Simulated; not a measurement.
# What PBE and r²SCAN cost for Li2MgTl

The system is a crystal of composition Li2MgTl. A relaxation of cell and atoms at the r²SCAN level (4 atoms, 12×12×12 k mesh) finished in 72 s, on 1 thread of an Arm Neoverse V1.

Starting cell: 4 atoms, space group F-43m, edges of 4.787 Å, angles of 60°, 19.39 Å³ per atom. Relaxations of cell and atoms, computed with an electronic-structure code. Settings: a 12×12×12 k mesh; no spin polarisation.
- PBE (plane waves to 420 eV with PAW): 30 s on 1 thread of an Intel Xeon 6975P-C (Granite Rapids); relaxed volume 20.15 Å³/atom, no gap
- r²SCAN (plane waves to 500 eV with PAW): 72 s on 1 thread of an Arm Neoverse V1; relaxed volume 19.65 Å³/atom, no gap

No cost ratio is given, since the runs differ in hardware and settings.

The r²SCAN run was launched with `dft run input.yaml --threads 1 --pin off --max-ram 2560MiB --backend cpu --events-out ev --progress --plain --runs-dir out`.

Each time is the wall time of a single run on a host shared with other jobs, which makes it rough. The program was a development build of December 2026, and later builds may differ in speed. The results hold for the settings shown, and need not be converged.
